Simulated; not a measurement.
# How long does HSE06 take for In15AlO23?

The system is a supercell of composition In15AlO23. A run at the HSE06 level (39 atoms, 1×1×1 shifted k mesh) finished in 25 s, on one NVIDIA H100 GPU and 2 threads of an AMD EPYC 7R13 (Zen 3). Every run below took under a minute.

Cell: 39 atoms, edges of 8.910 Å, angles of 109.5°, 13.96 Å³ per atom. Single points with forces, computed with an electronic-structure code. Settings: no spin polarisation. Each run used one NVIDIA H100 GPU and 2 threads of an AMD EPYC 7R13 (Zen 3).
- LDA (plane waves to 420 eV with PAW (an earlier set); 1×1×1 shifted mesh): 7.2 s; gap 1.43 eV, largest force 0.339 eV/Å
- PBE (plane waves to 420 eV with PAW (an earlier set); 2×2×2 shifted mesh): 19 s; gap 1.13 eV, largest force 0.675 eV/Å
- r²SCAN (plane waves to 500 eV with PAW (an earlier set); 1×1×1 shifted mesh): 6.0 s; gap 1.85 eV, largest force 0.157 eV/Å
- HSE06 (plane waves to 420 eV with PAW (an earlier set); 1×1×1 shifted mesh): 25 s; gap 2.42 eV, largest force 0.200 eV/Å

No ratio to PBE is drawn for r²SCAN or HSE06, since the runs differ in settings. The gap is 0.99 eV wider with HSE06 than with LDA.

Times are wall-clock times, each measured once on a host shared with other jobs, which makes it rough. Other jobs may have used the GPU too. The program was a development build of December 2026, and later builds may differ in speed. Gaps lie between the cell's highest filled and lowest empty level on the k mesh. The 1×1×1 mesh is coarse, and a denser one would cost more. The results hold for the settings shown, and need not be converged.
